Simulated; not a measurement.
# SiN4H12F4: results and run times by method

The system is a periodic cell of composition SiN4H12F4. A run at the r²SCAN level (42 atoms, 4×4×2 k mesh) took 1.9 min, on 1 thread of an Arm Neoverse V2. Every run below took under five minutes.

Cell: 42 atoms, space group Cmce, edges of 5.460, 5.460 and 13.680 Å, angles of 90°, 90° and 97°, 9.64 Å³ per atom. Single points with forces, stress, populations and field gradients, computed with an electronic-structure code. Settings: a 4×4×2 k mesh; no spin polarisation. Each one ran with 1 thread of an Arm Neoverse V2.

| Method | Basis | Gap (eV) | Pressure (GPa) | Largest force (eV/Å) | Wall time | Notes |
| --- | --- | --- | --- | --- | --- | --- |
| PBE | PAW, 420 eV | 5.04 | −0.3 | 0.238 | 67 s | also fields on a grid |
| r²SCAN | PAW, 500 eV | 5.59 | −3.4 | 0.622 | 1.9 min |  |

No cost ratio is given, since the runs differ in settings.

The r²SCAN run was launched with `dft run input.yaml --threads 1 --pin off --max-ram 2560MiB --backend cpu --events-out ev --progress --plain --runs-dir out`.

Each time is the wall time of a single run on a host shared with other jobs, which makes it rough. The program was a development build of December 2026, and later builds may differ in speed. Gaps are read on the k mesh, which can miss the band edges. Results belong to these settings; their convergence is not shown here.
